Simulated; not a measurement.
# The cost of calculations on Ge4Bi2O

The system is a crystal of composition Ge4Bi2O. A run at the r²SCAN level (7 atoms, 8×8×8 k mesh) needed 1.8 min, on 1 thread of an Arm Neoverse V2. Every run below took under five minutes.

Cell: 7 atoms, space group I-42m, edges of 6.393 Å, angles of 122.9°, 122.9° and 85°, 25.13 Å³ per atom. Single points with forces and stress, computed with an electronic-structure code. Settings: an 8×8×8 k mesh; no spin polarisation. Each run used 1 thread of an Arm Neoverse V2.
- PBE (plane waves to 420 eV with PAW; also DOS, populations and fields on a grid): 3.9 min; no gap, pressure 0.0 GPa, largest force 0.003 eV/Å
- r²SCAN (plane waves to 500 eV with PAW): 1.8 min; no gap, pressure −1.6 GPa, largest force 0.314 eV/Å

No ratio is drawn from the two times, since the runs differ in settings.

The r²SCAN run was launched with `dft run input.yaml --threads 1 --pin off --max-ram 2560MiB --backend cpu --events-out ev --progress --plain --runs-dir out`.

Times are wall-clock times, each measured once on a shared host, where other jobs can slow it. The times of the program are those of a development build of December 2026. The results hold for the settings shown, and need not be converged.
